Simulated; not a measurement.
# In4Sn: results and run times by method

In4Sn has 5 atoms, and is taken here as neutral and with spin multiplicity 3, which need not be its ground state. A run at the B97/def2-TZVPP level (250 basis functions) needed 62 s, on 4 threads of an Arm Neoverse V1.

Neighbour distances at the start: In–Sn 2.80 to 2.89 Å, In–In 2.91 Å. Geometry optimisation, computed with an electronic-structure code. Settings: def2-SVP (130 functions); unrestricted; no search from other starts; core potential. r²SCAN-D4 took 2.3 min on 4 threads of an Arm Neoverse V1. Result: energy −975.31424 hartree, dipole 0.14 D.

The geometry is the same as at the start above. Single point, computed with an electronic-structure code. Settings: def2-TZVPP (250 functions); unrestricted; no search from other starts; core potential. B97 took 62 s on 4 threads of an Arm Neoverse V1. Result: energy −975.06876 hartree.

The B97/def2-TZVPP run was launched with `dft run in.yaml --threads 4 --pin off --events-out ev --progress --plain --max-ram 4787MiB`.

Each time is the wall time of a single run on a shared host, where other jobs can slow it. The times of the program are those of a development build of December 2026. The results hold for the settings shown, and need not be converged.
